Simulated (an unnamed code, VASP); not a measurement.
# Timings for Ge2Sb2: PBE and r²SCAN

The system is a slab of composition Ge2Sb2. A run at the r²SCAN-D3(BJ) level (4 atoms, 9×9×1 k mesh) took 36 min in VASP, with 1 MPI rank on an AMD EPYC (Zen 5).

Starting cell: 4 atoms, edges of 4.014, 4.014 and 22.000 Å, angles of 90°, 90° and 120°. Relaxation of the atoms and part of the cell, run with the unnamed code. Settings: plane waves to 420 eV with PAW; a 12×12×1 k mesh; no spin polarisation; PBE. Result: gap 0.67 eV.

Another structure of this composition: 4 atoms, edges of 4.046, 4.046 and 19.834 Å, angles of 90°, 90° and 120°. Single point with forces, stress and populations, run with VASP 6.6.1. Settings: plane waves to 450 eV with PAW (Ge_d, Sb); a 9×9×1 k mesh; spin-polarised. r²SCAN-D3(BJ) took 36 min with 1 MPI rank on an AMD EPYC (Zen 5). Result: gap 0.07 eV, largest force 0.242 eV/Å.

The time of r²SCAN-D3(BJ) includes a first step with PBE, which took 10 min.

Each step of the r²SCAN-D3(BJ) run was launched with `mpirun -np 1 vasp_std > vasp.out`.

Times are wall-clock times, each measured once on a host shared with other jobs, which makes it rough. Gaps lie between the cell's highest filled and lowest empty level on the k mesh. The results hold for the settings shown, and need not be converged.
